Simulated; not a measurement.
# BSiHClF2 at 2 levels of theory: results, times and hardware

BSiHClF2 (SMILES F[B-](F)([SiH])Cl) has 6 atoms, and is taken here with a charge of −1 and with spin multiplicity 1. A run at the r²SCAN-D4/def2-SVPD level (125 basis functions) needed 0.96 s, on 2 threads of an Intel Xeon 6975P-C (Granite Rapids).

Neighbour distances: B–Cl 2.00 Å, B–Si 1.99 Å, B–F 1.39 to 1.40 Å, Si–H 1.51 Å. Single points, computed with an electronic-structure code. Each one ran with 2 threads of an Intel Xeon 6975P-C (Granite Rapids).
- r²SCAN-D4 (def2-SVPD, 125 functions; no search from other starts): 0.96 s; energy −974.44098 hartree, HOMO–LUMO gap 1.32 eV
- HF (STO-3G, 34 functions): 0.10 s; energy −961.19460 hartree

No ratio is drawn from the two times, since the runs differ in settings.

The r²SCAN-D4/def2-SVPD run was launched with `dft run input.yaml --threads 2 --pin off --max-ram 4350MiB --events-out events.jsonl --progress --plain --runs-dir runs`.

Times are wall-clock times, each measured once on a host shared with other jobs, which makes it rough. The times of the program are those of a development build of December 2026. Unless noted, its times include a search for a lower state from other starts. Results belong to these settings; their convergence is not shown here.
